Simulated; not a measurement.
# Mg3Cd: results and run times by method

The system is a crystal of composition Mg3Cd. A relaxation of cell and atoms at the r²SCAN level (8 atoms, 9×9×8 k mesh) needed 7.0 min, on 1 thread of an Arm Neoverse N1. Every run below took under ten minutes.

Starting cell: 8 atoms, space group P6_3/mmc, edges of 6.300, 6.300 and 4.947 Å, angles of 90°, 90° and 120°, 21.26 Å³ per atom. Relaxations of cell and atoms, computed with an electronic-structure code. Settings: a 9×9×8 k mesh; no spin polarisation.
- LDA (plane waves to 420 eV with PAW (an earlier set)): 56 s on 4 threads of an Intel Xeon Platinum 8488C (Sapphire Rapids); relaxed volume 20.20 Å³/atom, no gap
- PBE-D3(BJ) (plane waves to 420 eV with PAW (an earlier set)): 52 s on 4 threads of an Intel Xeon Platinum 8488C (Sapphire Rapids); relaxed volume 20.67 Å³/atom, no gap
- r²SCAN (plane waves to 500 eV with PAW): 7.0 min on 1 thread of an Arm Neoverse N1; relaxed volume 21.39 Å³/atom, no gap

No ratio to PBE-D3(BJ) is drawn for r²SCAN, since the runs differ in hardware and settings.

The r²SCAN run was launched with `dft run input.yaml --threads 1 --pin off --max-ram 2560MiB --backend cpu --events-out ev --progress --plain --runs-dir out`.

Each time is the wall time of a single run on a shared host, where other jobs can slow it. The times of the program are those of a development build of December 2026. Results belong to these settings; their convergence is not shown here.
